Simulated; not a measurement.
Timings for CH4KNS: r²SCAN, CCSD(T) and more

CH4KNS has 8 atoms, and is taken here as neutral and with spin multiplicity 1. A run at the CCSD(T)/def2-TZVP level (156 basis functions) took 35 s, on 2 threads of an Arm Neoverse V1. Every run below took under a minute.

Neighbour distances include: K–S 2.88 Å, K–N 2.77 Å, K–C 3.40 Å, C–N 1.28 Å. Single points, run with an electronic-structure code. Hardware for each run: 2 threads of an Arm Neoverse V1.

Method   Basis                       Energy (hartree)  Correlation energy (hartree)  HOMO–LUMO gap (eV)  Dipole (D)  Wall time  Notes
PBE0     def2-TZVPD (192 functions)  −1093.02990       –                             3.54                9.41        6.6 s      also forces
CCSD(T)  def2-TZVP (156 functions)   −1092.19152       −0.78499                      –                   –           35 s       12 frozen orbitals

No cost ratio is given, since the runs differ in settings.

Another geometry was used too. Neighbour distances include: K–S 2.93 Å, K–N 2.53 Å, K–C 3.07 Å, C–N 1.29 Å. Single point, run with an electronic-structure code. Settings: def2-SVP (90 functions); no search from other starts. r²SCAN-D4 took 2.1 s on 2 threads of an Arm Neoverse V1. Result: energy −1093.00000 hartree.

The CCSD(T)/def2-TZVP run was launched with:
    dft run input.yaml --threads 2 --pin off --max-ram 4350MiB --events-out events.jsonl --progress --plain --runs-dir runs

Each time is the wall time of a single run on a shared host, where other jobs can slow it. The program was a development build of December 2026, and later builds may differ in speed. Unless noted, its times include a search for a lower state from other starts. Results belong to these settings; their convergence is not shown here.
